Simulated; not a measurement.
# What PBE and r²SCAN cost for Lu2Pd2Pb

The system is a crystal of composition Lu2Pd2Pb. A run at the r²SCAN level (5 atoms, 12×12×12 k mesh) finished in 2.8 min, on 1 thread of an Arm Neoverse V2. Every run below took under five minutes.

Cell: 5 atoms, space group I4/mmm, edges of 8.444 Å, angles of 154.8°, 154.8° and 36°, 21.84 Å³ per atom. Single points with forces and stress, computed with an electronic-structure code. Settings: a 12×12×12 k mesh; no spin polarisation. Hardware for each run: 1 thread of an Arm Neoverse V2.
- PBE (plane waves to 420 eV with PAW; also bands on a path, DOS, Bader charges, populations and fields on a grid): 4.2 min; no gap, pressure 0.0 GPa, largest force 0.004 eV/Å
- r²SCAN (plane waves to 500 eV with PAW): 2.8 min; no gap, pressure −2.5 GPa, largest force 0.082 eV/Å

No cost ratio is given, since the runs differ in settings.

The r²SCAN run was launched with `dft run input.yaml --threads 1 --pin off --max-ram 2560MiB --backend cpu --events-out ev --progress --plain --runs-dir out`.

Times are wall-clock times, each measured once on a shared host, where other jobs can slow it. The program was a development build of December 2026, and later builds may differ in speed. Results belong to these settings; their convergence is not shown here.
